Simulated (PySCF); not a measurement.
# Timings for C5H8Se: ωB97X-D and PBE0

C5H8Se (SMILES C=C(C=[Se])CC) has 14 atoms, and is taken here as neutral and with spin multiplicity 1. A TDDFT calculation at the PBE0/def2-SVPD level (205 basis functions) took 34 s in PySCF, on 1 thread of an Arm Neoverse V1. Every run below took under a minute.

Neighbour distances: C–Se 1.77 Å, C–C 1.34 to 1.52 Å, C–H 1.07 to 1.09 Å. TDDFT calculations with polarisability, computed with PySCF 2.14.0 (with in-house routines). Settings: density fitting. Each one ran with 1 thread of an Arm Neoverse V1.
- PBE0 (def2-SVPD, 205 functions; 6 singlets and 2 triplets): 34 s; lowest singlet excitation 1.76 eV, HOMO–LUMO gap 3.27 eV
- ωB97X-D (aug-cc-pVDZ, 223 functions; 6 singlets and 2 triplets): 48 s; lowest singlet excitation 1.87 eV, HOMO–LUMO gap 6.79 eV

No cost ratio is given, since the runs differ in settings.

Each time is the wall time of a single run on a host shared with other jobs, which makes it rough. The results hold for the settings shown, and need not be converged.
